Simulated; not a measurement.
# How long does r²SCAN take for B2GeH4Cl2?

B2GeH4Cl2 has 9 atoms, and is taken here as neutral and with spin multiplicity 1. A run at the r²SCAN-D4/def2-SVP level (116 basis functions) needed 2.1 s, on 2 threads of an Intel Xeon Platinum 8488C (Sapphire Rapids). Every run below took under ten seconds.

Neighbour distances include: Ge–Cl 2.15 to 2.47 Å, B–Cl 1.74 Å, B–B 1.65 Å, Ge–H 1.88 Å. Single points, computed with an electronic-structure code. Hardware for each run: 2 threads of an Intel Xeon Platinum 8488C (Sapphire Rapids).
- r²SCAN-D4 (def2-SVP, 116 functions; no search from other starts): 2.1 s; energy −3048.83963 hartree, HOMO–LUMO gap 3.73 eV
- HF (STO-3G, 50 functions): 0.45 s; energy −3011.99296 hartree

No ratio is drawn from the two times, since the runs differ in settings.

The r²SCAN-D4/def2-SVP run was launched with `dft run input.yaml --threads 2 --pin off --max-ram 4350MiB --events-out events.jsonl --progress --plain --runs-dir runs`.

Times are wall-clock times, each measured once on a shared host, where other jobs can slow it. The times of the program are those of a development build of December 2026. Unless noted, its times include a search for a lower state from other starts. Results belong to these settings; their convergence is not shown here.
